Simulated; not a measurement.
# What r²SCAN and CCSD(T) cost for C5H7FSSi

C5H7FSSi (SMILES Fc1cscc1C[SiH3]) has 15 atoms, and is taken here as neutral and with spin multiplicity 1. A run at the CCSD(T)/def2-SVP level (155 basis functions) finished in 42 s, on 4 threads of an Arm Neoverse V1. Every run below took under a minute.

Neighbour distances include: C–S 1.73 Å, Si–C 1.91 Å, C–F 1.34 Å, C–C 1.38 to 1.50 Å. Single points, run with an electronic-structure code. Each one ran with 4 threads of an Arm Neoverse V1.

| Method | Basis | Energy (hartree) | Correlation energy (hartree) | Wall time | Notes |
| --- | --- | --- | --- | --- | --- |
| MP2 | def2-TZVPP (368 functions) | −980.77507 | −1.35291 | 14 s | 16 frozen orbitals |
| CCSD(T) | def2-SVP (155 functions) | −980.02712 | −1.18472 | 42 s | 16 frozen orbitals |

No cost ratio is given, since the runs differ in settings.

Another geometry was used too. Neighbour distances include: C–S 1.72 Å, Si–C 1.92 Å, C–F 1.35 Å, C–C 1.36 to 1.48 Å. Single point, run with an electronic-structure code. Settings: def2-SVP (155 functions); no search from other starts. r²SCAN-D4 took 2.4 s on 4 threads of an Arm Neoverse V1. Result: energy −981.60766 hartree.

The CCSD(T)/def2-SVP run was launched with `dft run input.yaml --threads 4 --pin off --max-ram 7830MiB --events-out events.jsonl --progress --plain --runs-dir runs`.

Times are wall-clock times, each measured once on a host shared with other jobs, which makes it rough. The program was a development build of December 2026, and later builds may differ in speed. Unless noted, its times include a search for a lower state from other starts. The results hold for the settings shown, and need not be converged.
